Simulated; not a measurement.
# Timings for C2HNaP2: HF and r²SCAN

C2HNaP2 has 6 atoms, and is taken here as neutral and with spin multiplicity 1. A run at the r²SCAN-D4/def2-SVP level (84 basis functions) took 5.7 s, on 1 thread of an Intel Xeon at 2.5 GHz (Skylake/Cascade Lake).

Neighbour distances include: P–P 2.12 Å, Na–P 2.69 Å, C–P 1.81 to 1.95 Å, Na–C 2.24 Å. Single points, run with an electronic-structure code. Each run used 1 thread of an Intel Xeon at 2.5 GHz (Skylake/Cascade Lake).

| Method | Basis | Energy (hartree) | Wall time | Notes |
| --- | --- | --- | --- | --- |
| r²SCAN-D4 | def2-SVP (84 functions) | −921.28559 | 5.7 s | no search from other starts |
| HF | STO-3G (38 functions) | −908.94008 | 0.80 s |  |

No ratio is drawn from the two times, since the runs differ in settings.

The r²SCAN-D4/def2-SVP run was launched with `dft run input.yaml --threads 1 --pin off --max-ram 2610MiB --events-out events.jsonl --progress --plain --runs-dir runs`.

Each time is the wall time of a single run on a shared host, where other jobs can slow it. The times of the program are those of a development build of December 2026. Unless noted, its times include a search for a lower state from other starts. Results belong to these settings; their convergence is not shown here.
